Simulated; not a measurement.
# Timings for CH5BSi: PBE, CCSD(T) and more

CH5BSi (SMILES CB=[SiH2]) has 8 atoms, and is taken here as neutral and with spin multiplicity 1. A run at the CCSD(T)/def2-TZVPP level (174 basis functions) took 16 s, on 2 threads of an Intel Xeon Platinum 8223CL. Every run below took under a minute.

Neighbour distances: B–Si 1.86 Å, B–C 1.52 Å, Si–H 1.49 Å, C–H 1.09 to 1.10 Å. Single points, computed with an electronic-structure code. Settings: def2-TZVPP (174 functions). Each one ran with 2 threads of an Intel Xeon Platinum 8223CL.

| Method | Energy (hartree) | Correlation energy (hartree) | HOMO–LUMO gap (eV) | Wall time | Notes |
| --- | --- | --- | --- | --- | --- |
| PBE-D4 | −355.14344 | – | – | 1.4 s |  |
| r²SCAN-D4 | −355.32002 | – | – | 2.0 s |  |
| B3LYP-D4 | −355.43165 | – | – | 1.8 s |  |
| PBE0-D4 | −355.18211 | – | 3.44 | 1.9 s |  |
| ωB97M-V | −355.32082 | – | – | 4.7 s |  |
| CCSD(T) | −354.78052 | −0.45453 | – | 16 s | 7 frozen orbitals |

At the same numerical settings on the same kind of machine, r²SCAN-D4 took about 1.4 times as long as PBE-D4, ωB97M-V about 3.4 times and CCSD(T) about 11 times.

The CCSD(T) run was launched with `dft run in.yaml --threads 2 --pin off --events-out ev --progress --plain --max-ram 4352MiB`.

Each time is the wall time of a single run on a host shared with other jobs, which makes it rough. The program was a development build of December 2026, and later builds may differ in speed. Unless noted, its times include a search for a lower state from other starts. The results hold for the settings shown, and need not be converged.
